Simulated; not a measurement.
# How long does PBE0 take for CH3CdI?

CH3CdI has 6 atoms, and is taken here as neutral and with spin multiplicity 3, which need not be its ground state. A run at the PBE0-D4/def2-TZVP level (139 basis functions) needed 1.9 min, on 4 threads of an Intel Xeon at 2.5 GHz. Every run below took under five minutes.

Neighbour distances: Cd–I 2.61 Å, Cd–C 2.11 Å, C–H 1.09 Å. Single points, run with an electronic-structure code. Settings: def2-TZVP (139 functions); unrestricted; no search from other starts; core potential. Hardware for each run: 4 threads of an Intel Xeon at 2.5 GHz.
- PBE-D4 (started from an earlier run): 73 s; energy −505.22167 hartree
- r²SCAN-D4 (started from an earlier run): 2.1 min; energy −505.42987 hartree
- PBE0-D4: 1.9 min; energy −505.23548 hartree

No ratio to PBE-D4 is drawn for r²SCAN-D4 or PBE0-D4, because of different settings or a start from an earlier run.

The PBE0-D4 run was launched with `dft run in.yaml --threads 4 --pin off --events-out ev --progress --plain --max-ram 3916MiB`.

Each time is the wall time of a single run on a shared host, where other jobs can slow it. The times of the program are those of a development build of December 2026. The results hold for the settings shown, and need not be converged.
